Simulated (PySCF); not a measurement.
Timings for C3H5O2S2: PW91 and PBE0

C3H5O2S2 (SMILES C=C([S-])S(C)(=O)=O) has 12 atoms, and is taken here with a charge of −1 and with spin multiplicity 1. An NMR calculation at the PBE0/pcSseg-1 level (158 basis functions) needed 16 s in PySCF, on 1 thread of an Arm Neoverse V2. Every run below took under a minute.

Neighbour distances: S–O 1.46 Å, C–S 1.67 to 1.84 Å, C–C 1.33 Å, C–H 1.08 Å. NMR calculations with field gradients, run with PySCF 2.14.0 (with in-house routines). Settings: density fitting. Each one ran with 1 thread of an Arm Neoverse V2.

Method  Basis                     Mean C shielding (ppm)  Mean H shielding (ppm)  HOMO–LUMO gap (eV)  Wall time  Notes
PW91    STO-3G (48 functions)     158.0                   31.59                   3.66                7.1 s      also a triplet excitation
PBE0    pcSseg-1 (158 functions)  77.5                    28.14                   5.28                16 s

No ratio is drawn from the two times, since the runs differ in settings.

Times are wall-clock times, each measured once on a host shared with other jobs, which makes it rough. The results hold for the settings shown, and need not be converged.
